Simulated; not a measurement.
# LiSi15C16: results and run times by method

The system is a supercell of composition LiSi15C16 with a charge of −2 per cell. A run at the HSE06 level (32 atoms, 1×1×1 shifted k mesh) needed 28 s, on 8 threads of an Intel Xeon Platinum 8259CL (Cascade Lake), building on an earlier run.

Cell: 32 atoms, edges of 6.188, 6.188 and 10.129 Å, angles of 90°, 90° and 120°, 10.50 Å³ per atom. Single points with forces, run with an electronic-structure code. Settings: a 1×1×1 shifted k mesh; spin-polarised; total moment held. Each run used 8 threads of an Intel Xeon Platinum 8259CL (Cascade Lake).

| Method | Basis | Gap (eV) | Largest force (eV/Å) | Net moment (μB) | Wall time | Notes |
| --- | --- | --- | --- | --- | --- | --- |
| LDA | PAW (an earlier set), 420 eV | 0.49 | 0.158 | 1.00 | 2.9 s |  |
| PBE | PAW (an earlier set), 550 eV | 0.62 | 0.015 | 1.00 | 4.1 s |  |
| r²SCAN | PAW (an earlier set), 500 eV | 0.96 | 0.187 | 1.00 | 6.2 s |  |
| HSE06 | PAW (an earlier set), 420 eV | – | 0.191 | – | 28 s | started from an earlier run; also populations, field gradients and analysis of states |

No ratio to PBE is drawn for r²SCAN or HSE06, since the runs differ in settings. At one k point in this cell, the results of HSE06 may be off.

The HSE06 run was launched with `dft run input.yaml --threads 8 --pin off --max-ram 18841MiB --backend cpu --events-out ev --progress --plain --runs-dir out`.

Times are wall-clock times, each measured once on a shared host, where other jobs can slow it. The times of the program are those of a development build of December 2026. With spin, its times can include a search for a lower state. Gaps lie between the cell's highest filled and lowest empty level on the k mesh. The 1×1×1 mesh is coarse, and a denser one would cost more. Results belong to these settings; their convergence is not shown here.
